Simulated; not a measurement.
# C5H4CuF6O2P at 3 levels of theory: results, times and hardware

C5H4CuF6O2P has 19 atoms, and is taken here with a charge of +1 and with spin multiplicity 2. A run at the PBE0-D4/def2-TZVP level (509 basis functions) needed 21 s, on one NVIDIA H100 GPU and 2 threads of an AMD EPYC 7R13 (Zen 3). Every run below took under a minute.

Neighbour distances include: Cu–P 2.15 Å, Cu–O 1.97 Å, C–F 1.35 Å, C–O 1.27 Å. Single points, run with an electronic-structure code. Settings: def2-TZVP (509 functions); unrestricted; no search from other starts; density fitting. Each run used one NVIDIA H100 GPU and 2 threads of an AMD EPYC 7R13 (Zen 3).
- BLYP-D4 (started from an earlier run): 8.0 s; energy −2924.52466 hartree
- PBE-D4 (started from an earlier run): 7.5 s; energy −2923.19210 hartree
- PBE0-D4: 21 s; energy −2923.18463 hartree

No ratio to PBE-D4 is drawn for PBE0-D4, since the runs differ in settings. A busy host probably lengthened the run of PBE0-D4.

The PBE0-D4 run was launched with `dft run in.yaml --threads 2 --pin off --events-out ev --progress --plain --max-ram 32768MiB --backend cuda --devices 0, --max-vram 18GiB`.

Times are wall-clock times, each measured once on a shared host, where other jobs can slow it. Other jobs may have used the GPU too. The times of the program are those of a development build of December 2026. Results belong to these settings; their convergence is not shown here.
